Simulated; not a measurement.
# CH10Cl2O2Si2: results and run times by method

CH10Cl2O2Si2 has 17 atoms, and is taken here as neutral and with spin multiplicity 1. A run at the CCSD(T)/def2-TZVPP level (401 basis functions) took 25 s, on one NVIDIA H100 GPU and 4 threads of an AMD EPYC 7R13 (Zen 3). Every run below took under a minute.

Neighbour distances include: Si–Cl 2.07 to 2.09 Å, Si–Si 2.34 Å, Si–C 1.85 Å, Si–H 1.48 to 1.49 Å. No bond of normal length joins CH6Cl2Si2, H2O and H2O, which come within 1.82 Å. The geometry need not be a minimum. Single points, computed with an electronic-structure code.

| Method | Basis | Energy (hartree) | Correlation energy (hartree) | HOMO–LUMO gap (eV) | Wall time | Hardware | Notes |
| --- | --- | --- | --- | --- | --- | --- | --- |
| LDA | def2-TZVPP (401 functions) | −1687.42245 | – | – | 2.4 s | 1 × NVIDIA H100 + 4 threads, AMD EPYC 7R13 (Zen 3) |  |
| PBE-D4 | def2-TZVPP (401 functions) | −1693.33888 | – | – | 2.5 s | 1 × NVIDIA H100 + 4 threads, AMD EPYC 7R13 (Zen 3) |  |
| B97M-V | def2-TZVPP (401 functions) | −1693.79703 | – | – | 3.3 s | 1 × NVIDIA H100 + 4 threads, AMD EPYC 7R13 (Zen 3) |  |
| r²SCAN-D4 | def2-TZVPP (401 functions) | −1694.01760 | – | – | 2.7 s | 1 × NVIDIA H100 + 4 threads, AMD EPYC 7R13 (Zen 3) |  |
| HF | STO-3G (61 functions) | −1671.36356 | – | – | 0.35 s | 4 threads, AMD EPYC 7R13 (Zen 3) |  |
| B3LYP-D4 | def2-TZVPP (401 functions) | −1694.33298 | – | – | 3.1 s | 1 × NVIDIA H100 + 4 threads, AMD EPYC 7R13 (Zen 3) |  |
| PBE0-D4 | def2-TZVPP (401 functions) | −1693.48086 | – | 7.60 | 3.8 s | 1 × NVIDIA H100 + 4 threads, AMD EPYC 7R13 (Zen 3) |  |
| ωB97M-V | def2-TZVPP (401 functions) | −1694.05497 | – | – | 4.5 s | 1 × NVIDIA H100 + 4 threads, AMD EPYC 7R13 (Zen 3) |  |
| PBE-QIDH | def2-TZVPP (401 functions) | −1693.11035 | – | – | 3.9 s | 1 × NVIDIA H100 + 4 threads, AMD EPYC 7R13 (Zen 3) | 23 frozen orbitals |
| MP2 | def2-QZVPP (751 functions) | −1692.04477 | −1.44980 | – | 7.0 s | 1 × NVIDIA H100 + 4 threads, AMD EPYC 7R13 (Zen 3) | 23 frozen orbitals |
| RPA@PBE | def2-TZVPP (401 functions) | −1692.66763 | −2.21488 | – | 6.5 s | 1 × NVIDIA H100 + 4 threads, AMD EPYC 7R13 (Zen 3) | 23 frozen orbitals |
| CCSD(T) | def2-TZVPP (401 functions) | −1692.01489 | −1.47208 | – | 25 s | 1 × NVIDIA H100 + 4 threads, AMD EPYC 7R13 (Zen 3) | 23 frozen orbitals |

No ratio to PBE-D4/def2-TZVPP is drawn for the higher levels, because of different settings or a GPU on a shared host.

The CCSD(T)/def2-TZVPP run was launched with `dft run in.yaml --threads 4 --pin off --events-out ev --progress --plain --max-ram 66560MiB --backend cuda --devices 0, --max-vram 37GiB`.

Times are wall-clock times, each measured once on a shared host, where other jobs can slow it. Other jobs may have used the GPU too. The program was a development build of December 2026, and later builds may differ in speed. Unless noted, its times include a search for a lower state from other starts. The results hold for the settings shown, and need not be converged.
